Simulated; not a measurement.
What PBE and CCSD(T) cost for CH3BFO

CH3BFO has 7 atoms, and is taken here with a charge of +1 and with spin multiplicity 1. A run at the CCSD(T)/aug-cc-pVDZ level (119 basis functions) finished in 48 s, on 1 thread of an Intel Xeon Platinum 8375C (Ice Lake). Every run below took under a minute.

Neighbour distances: B–F 1.33 Å, B–O 1.34 Å, B–C 1.57 Å, C–H 1.09 Å. Single points, computed with an electronic-structure code. Hardware for each run: 1 thread of an Intel Xeon Platinum 8375C (Ice Lake).

Method   Basis                        Energy (hartree)  Correlation energy (hartree)  HOMO–LUMO gap (eV)  Wall time  Notes
PBE      aug-cc-pVDZ (119 functions)  −239.17398        –                             0.24                8.7 s
revPBE   aug-cc-pVDZ (119 functions)  −239.37036        –                             0.26                7.8 s
r²SCAN   aug-cc-pVDZ (119 functions)  −239.31189        –                             0.60                14 s
HF       aug-cc-pVDZ (119 functions)  −238.19997        –                             10.79               5.7 s
B3LYP    6-31G* (66 functions)        −239.40697        –                             2.32                3.6 s
PBE0     aug-cc-pVDZ (119 functions)  −239.16189        –                             2.86                8.7 s
MP2      aug-cc-pVDZ (119 functions)  −238.79672        −0.59675                      –                   8.1 s      4 frozen orbitals
CCSD(T)  aug-cc-pVDZ (119 functions)  −238.88588        −0.68591                      –                   48 s       4 frozen orbitals

At the same numerical settings on the same kind of machine, PBE0/aug-cc-pVDZ took about 1.5 times as long as HF/aug-cc-pVDZ. No ratio to HF/aug-cc-pVDZ is drawn for B3LYP/6-31G*, MP2/aug-cc-pVDZ or CCSD(T)/aug-cc-pVDZ, because of different settings or searches for a lower state. MP2/aug-cc-pVDZ gives 87 % of the correlation energy of CCSD(T)/aug-cc-pVDZ. The T1 diagnostic reaches 0.065, so coupled cluster is less dependable here than usual.

The CCSD(T)/aug-cc-pVDZ run was launched with:
    dft run input.yaml --threads 1 --pin off --max-ram 2610MiB --events-out events.jsonl --progress --plain --runs-dir runs

Each time is the wall time of a single run on a host shared with other jobs, which makes it rough. The times of the program are those of a development build of December 2026. Unless noted, its times include a search for a lower state from other starts. Results belong to these settings; their convergence is not shown here.
